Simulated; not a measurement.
# Timings for CH5NTe: r²SCAN, CCSD(T) and more

CH5NTe (SMILES CN[TeH]) has 8 atoms, and is taken here as neutral and with spin multiplicity 1. A run at the CCSD(T)/def2-TZVP level (142 basis functions) needed 58 s, on 1 thread of an Arm Neoverse V1.

Neighbour distances include: N–Te 2.05 Å, C–N 1.45 Å, Te–H 1.66 Å, N–H 1.01 Å. Single points, run with an electronic-structure code. Each one ran with 1 thread of an Arm Neoverse V1.

| Method | Basis | Energy (hartree) | Wall time | Notes |
| --- | --- | --- | --- | --- |
| r²SCAN-D4 | def2-SVP (79 functions) | −363.82041 | 2.1 s | no search from other starts; core potential |
| HF | STO-3G (42 functions) | −6641.15193 | 0.44 s |  |

No ratio is drawn from the two times, since the runs differ in settings.

Another geometry was used too. Neighbour distances include: N–Te 2.10 Å, C–N 1.47 Å, Te–H 1.71 Å, N–H 1.03 Å. Single point, computed with an electronic-structure code. Settings: def2-TZVP (142 functions); core potential. CCSD(T) (6 frozen orbitals) took 58 s on 1 thread of an Arm Neoverse V1. Result: energy −363.10832 hartree, correlation energy −0.87892 hartree.

The CCSD(T)/def2-TZVP run was launched with `dft run input.yaml --threads 1 --pin off --max-ram 2610MiB --events-out events.jsonl --progress --plain --runs-dir runs`.

Times are wall-clock times, each measured once on a shared host, where other jobs can slow it. The times of the program are those of a development build of December 2026. Unless noted, its times include a search for a lower state from other starts. Results belong to these settings; their convergence is not shown here.
